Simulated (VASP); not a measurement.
# How long does r²SCAN take for Lu3SnC?

The system is a crystal of composition Lu3SnC. A relaxation of cell and atoms at the r²SCAN level (5 atoms, 6×6×6 k mesh) finished in 25 min in VASP, with 1 MPI rank on an AMD EPYC (Zen 5).

Starting cell: 5 atoms, space group Pm-3m, edges of 4.728 Å, angles of 90°, 21.14 Å³ per atom. Relaxations of cell and atoms, run with VASP 6.6.1. Settings: plane waves to 600 eV with PAW (C, Lu, Sn_d); no spin polarisation.

| Method | k mesh | Relaxed volume (Å³/atom) | Gap (eV) | Wall time | Hardware |
| --- | --- | --- | --- | --- | --- |
| PBEsol | 5×5×5 | 20.65 | none | 3.5 min | 1 MPI rank, Intel Xeon |
| r²SCAN | 6×6×6 | 21.29 | none | 25 min | 1 MPI rank, AMD EPYC (Zen 5) |

No ratio is drawn from the two times, since the runs differ in hardware and settings. The time of r²SCAN includes a first step with PBE, which took 94 s.

Each step of the r²SCAN run was launched with `mpirun -np 1 vasp_std > vasp.out`.

Times are wall-clock times, each measured once on a shared host, where other jobs can slow it. Results belong to these settings; their convergence is not shown here.
